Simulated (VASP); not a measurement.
TiH at 3 levels of theory: results, times and hardware

The system is a crystal of composition TiH. A run at the HSE06 level (4 atoms, 6×6×3 k mesh) took 32 min in VASP, with 1 MPI rank on an Intel Xeon Platinum 8259CL (Cascade Lake).

Cell: 4 atoms, space group P6_3/mmc, edges of 2.878, 2.878 and 5.263 Å, angles of 90°, 90° and 120°, 9.44 Å³ per atom. Single points with forces and stress, computed with VASP 6.6.1. Settings: no spin polarisation.

Method  Basis                   k mesh   Gap (eV)  Pressure (GPa)  Wall time  Hardware
PBE     PAW (H, Ti_sv), 520 eV  11×11×5  none      −0.4            34 s       1 MPI rank, Intel Xeon Platinum 8259CL (Cascade Lake)
r²SCAN  PAW (H, Ti_sv), 520 eV  6×6×3    none      −0.5            91 s       1 MPI rank, AMD EPYC 7R13 (Zen 3)
HSE06   PAW (H, Ti_sv), 400 eV  6×6×3    none      −2.7            32 min     1 MPI rank, Intel Xeon Platinum 8259CL (Cascade Lake)

No ratio to PBE is drawn for r²SCAN or HSE06, since the runs differ in hardware or settings. The times of r²SCAN and HSE06 include a first step with PBE, which took 18 s and 8.9 s.

Each step of the HSE06 run was launched with:
    mpirun -np 1 vasp_std > vasp.out

Each time is the wall time of a single run on a shared host, where other jobs can slow it. The results hold for the settings shown, and need not be converged.
